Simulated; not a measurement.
# W2O6 at 3 levels of theory: results, times and hardware

W2O6 has 8 atoms, and is taken here with a charge of −1 and with spin multiplicity 2. A run at the PBE0-D4/def2-TZVPD level (326 basis functions) took 12 s, on 4 threads of an Intel Xeon 6975P-C (Granite Rapids). Every run below took under a minute.

Neighbour distances: W–W 2.91 Å, W–O 1.72 to 1.94 Å. Single points, run with an electronic-structure code. Settings: def2-TZVPD (326 functions); unrestricted; no search from other starts; core potential. Each run used 4 threads of an Intel Xeon 6975P-C (Granite Rapids).
- PBE-D4 (started from an earlier run): 5.5 s; energy −585.90610 hartree
- r²SCAN-D4 (started from an earlier run): 10 s; energy −586.11553 hartree
- PBE0-D4: 12 s; energy −585.72318 hartree

No ratio to PBE-D4 is drawn for r²SCAN-D4 or PBE0-D4, because of different settings or a start from an earlier run.

The PBE0-D4 run was launched with `dft run in.yaml --threads 4 --pin off --events-out ev --progress --plain --max-ram 8704MiB`.

Times are wall-clock times, each measured once on a host shared with other jobs, which makes it rough. The times of the program are those of a development build of December 2026. The results hold for the settings shown, and need not be converged.
